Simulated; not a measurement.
# CH5NS: results and run times by method

CH5NS has 8 atoms, and is taken here with a charge of −1 and with spin multiplicity 2. A run at the B2GP-PLYP/def2-TZVPP level (174 basis functions) finished in 13 s, on 2 threads of an Arm Neoverse V2.

Neighbour distances include: C–S 1.82 Å, C–N 1.45 Å, S–H 1.34 Å, N–H 1.01 Å. Single point, run with an electronic-structure code. Settings: def2-TZVPD (165 functions); unrestricted; no search from other starts. PBE0 took 3.6 s on 2 threads of an Arm Neoverse V2. Result: energy −493.80575 hartree.

Another geometry was used too. Neighbour distances include: C–S 1.81 Å, C–N 1.44 Å, S–H 1.34 Å, N–H 1.01 Å. Single point with forces, run with an electronic-structure code. Settings: def2-TZVPP (174 functions); unrestricted; density fitting. B2GP-PLYP (7 frozen orbitals) took 13 s on 2 threads of an Arm Neoverse V2. Result: energy −493.74481 hartree.

The B2GP-PLYP/def2-TZVPP run was launched with `dft run in.yaml --threads 2 --pin off --events-out ev --progress --plain --max-ram 4352MiB`.

Each time is the wall time of a single run on a host shared with other jobs, which makes it rough. The times of the program are those of a development build of December 2026. Unless noted, its times include a search for a lower state from other starts. Results belong to these settings; their convergence is not shown here.
